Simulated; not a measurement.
# The cost of calculations on C3H4F2O2

C3H4F2O2 (SMILES O=C(O)C(F)CF) has 11 atoms, and is taken here as neutral and with spin multiplicity 1. A run at the r²SCAN-D4/def2-SVP level (118 basis functions) finished in 2.3 s, on 2 threads of an Arm Neoverse V1. Every run below took under ten seconds.

Neighbour distances include: C–F 1.37 Å, C–O 1.20 to 1.32 Å, C–C 1.53 Å, O–H 0.97 Å. Single points, run with an electronic-structure code. Hardware for each run: 2 threads of an Arm Neoverse V1.
- r²SCAN-D4 (def2-SVP, 118 functions; no search from other starts): 2.3 s; energy −466.27768 hartree
- HF (STO-3G, 39 functions): 0.20 s; energy −458.26943 hartree

No cost ratio is given, since the runs differ in settings.

The r²SCAN-D4/def2-SVP run was launched with `dft run input.yaml --threads 2 --pin off --max-ram 4350MiB --events-out events.jsonl --progress --plain --runs-dir runs`.

Each time is the wall time of a single run on a shared host, where other jobs can slow it. The program was a development build of December 2026, and later builds may differ in speed. Unless noted, its times include a search for a lower state from other starts. Results belong to these settings; their convergence is not shown here.
